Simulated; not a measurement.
# Al2O3 at 8 levels of theory: results, times and hardware

Al2O3 has 5 atoms, and is taken here as neutral and with spin multiplicity 3, which need not be its ground state. A run at the CCSD(T)/def2-TZVPP level (177 basis functions) needed 2.2 min, on 4 threads of an Arm Neoverse V1, building on an earlier run. Every run below took under five minutes.

Neighbour distances: Al–O 1.63 to 1.75 Å. Single points, run with an electronic-structure code. Settings: unrestricted; no search from other starts. Hardware for each run: 4 threads of an Arm Neoverse V1.

| Method | Basis | Energy (hartree) | Correlation energy (hartree) | Wall time | Notes |
| --- | --- | --- | --- | --- | --- |
| PBE-D4 | def2-TZVP (167 functions) | −710.18048 | – | 4.9 s | started from an earlier run |
| r²SCAN-D4 | def2-TZVP (167 functions) | −710.51876 | – | 13 s | started from an earlier run |
| HF | STO-3G (33 functions) | −699.49851 | – | 0.20 s |  |
| HSE06-D4 | def2-TZVP (167 functions) | −710.18074 | – | 7.0 s | started from an earlier run |
| PBE0-D4 | def2-TZVP (167 functions) | −710.20223 | – | 7.5 s | started from an earlier run |
| PBE-QIDH | def2-TZVP (167 functions) | −709.98970 | – | 6.0 s | 13 frozen orbitals; started from an earlier run |
| MP2 | def2-TZVP (167 functions) | −709.38519 | −0.78441 | 2.5 s | 13 frozen orbitals; started from an earlier run |
| CCSD(T) | def2-TZVPP (177 functions) | −709.42205 | −0.82084 | 2.2 min | 13 frozen orbitals; started from an earlier run |

No ratio to PBE-D4/def2-TZVP is drawn for the higher levels, because of different settings or a start from an earlier run.

The CCSD(T)/def2-TZVPP run was launched with `dft run in.yaml --threads 4 --pin off --events-out ev --progress --plain --max-ram 4787MiB`.

Times are wall-clock times, each measured once on a shared host, where other jobs can slow it. The times of the program are those of a development build of December 2026. Results belong to these settings; their convergence is not shown here.
